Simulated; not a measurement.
# What HF and r²SCAN cost for CH6OSn

CH6OSn has 9 atoms, and is taken here with a charge of +1 and with spin multiplicity 2. A run at the r²SCAN-D4/def2-SVP level (84 basis functions) needed 2.4 s, on 2 threads of an Intel Xeon Platinum 8259CL (Cascade Lake). Every run below took under ten seconds.

Neighbour distances: Sn–O 2.04 Å, C–O 1.40 Å, C–H 1.09 Å. No bond of normal length joins CH3OSn, H, H and H, which come within 0.97 Å. Single points, run with an electronic-structure code. Settings: unrestricted. Each one ran with 2 threads of an Intel Xeon Platinum 8259CL (Cascade Lake).
- r²SCAN-D4 (def2-SVP, 84 functions; no search from other starts; core potential): 2.4 s; energy −330.75688 hartree
- HF (STO-3G, 43 functions): 6.0 s; energy −6077.63625 hartree

No ratio is drawn from the two times, since the runs differ in settings. ⟨S²⟩ of the unrestricted determinant reaches 1.58, against 0.75 for a pure spin state.

The r²SCAN-D4/def2-SVP run was launched with `dft run input.yaml --threads 2 --pin off --max-ram 4350MiB --events-out events.jsonl --progress --plain --runs-dir runs`.

Times are wall-clock times, each measured once on a host shared with other jobs, which makes it rough. The program was a development build of December 2026, and later builds may differ in speed. Unless noted, its times include a search for a lower state from other starts. Results belong to these settings; their convergence is not shown here.
